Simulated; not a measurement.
The cost of calculations on W18AsSe35

The system is a supercell of composition W18AsSe35 with a charge of +1 per cell. A run at the HSE06 level (54 atoms, 1×1×1 shifted k mesh) took 54 s, on one NVIDIA H100 GPU and 2 threads of an AMD EPYC 7R13 (Zen 3), building on an earlier run.

Cell: 54 atoms, edges of 9.750, 9.750 and 12.826 Å, angles of 90°, 90° and 120°, 19.55 Å³ per atom. Single points with forces, computed with an electronic-structure code. Settings: a 1×1×1 shifted k mesh; no spin polarisation. Each one ran with one NVIDIA H100 GPU and 2 threads of an AMD EPYC 7R13 (Zen 3).

Method  Basis                         Gap (eV)  Largest force (eV/Å)  Wall time  Notes
PBE     PAW (an earlier set), 550 eV  0.12      0.019                 11 s
r²SCAN  PAW (an earlier set), 500 eV  0.15      0.485                 9.0 s
HSE06   PAW (an earlier set), 420 eV  –         0.582                 54 s       started from an earlier run; also populations and analysis of states

No ratio to PBE is drawn for r²SCAN or HSE06, since the runs differ in settings. At one k point in this cell, the results of HSE06 may be off.

Each time is the wall time of a single run on a host shared with other jobs, which makes it rough. Other jobs may have used the GPU too. The program was a development build of December 2026, and later builds may differ in speed. Gaps lie between the cell's highest filled and lowest empty level on the k mesh. The 1×1×1 mesh is coarse, and a denser one would cost more. The results hold for the settings shown, and need not be converged.
